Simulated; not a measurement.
What PBE and CCSD(T) cost for C3Ge

C3Ge has 4 atoms, and is taken here with a charge of +1 and with spin multiplicity 2. A run at the CCSD(T)/def2-TZVPP level (141 basis functions) finished in 49 s, on 4 threads of an Arm Neoverse V1, building on an earlier run. Every run below took under a minute.

Neighbour distances: Ge–C 1.96 Å, C–C 1.44 to 1.49 Å. Single points, computed with an electronic-structure code. Settings: unrestricted; no search from other starts; started from an earlier run. Each run used 4 threads of an Arm Neoverse V1.

Method     Basis                       Energy (hartree)  Correlation energy (hartree)  Wall time  Notes
PBE-D4     def2-TZVP (141 functions)   −2190.36235       –                             1.6 s
r²SCAN-D4  def2-TZVP (141 functions)   −2190.73012       –                             4.1 s
PBE0-D4    def2-TZVP (141 functions)   −2190.40711       –                             2.2 s
CCSD(T)    def2-TZVPP (141 functions)  −2189.15389       −0.65740                      49 s       12 frozen orbitals

No ratio to PBE-D4/def2-TZVP is drawn for r²SCAN-D4/def2-TZVP, PBE0-D4/def2-TZVP or CCSD(T)/def2-TZVPP, because of different settings or a start from an earlier run.

The CCSD(T)/def2-TZVPP run was launched with:
    dft run in.yaml --threads 4 --pin off --events-out ev --progress --plain --max-ram 3916MiB

Times are wall-clock times, each measured once on a shared host, where other jobs can slow it. The program was a development build of December 2026, and later builds may differ in speed. The results hold for the settings shown, and need not be converged.
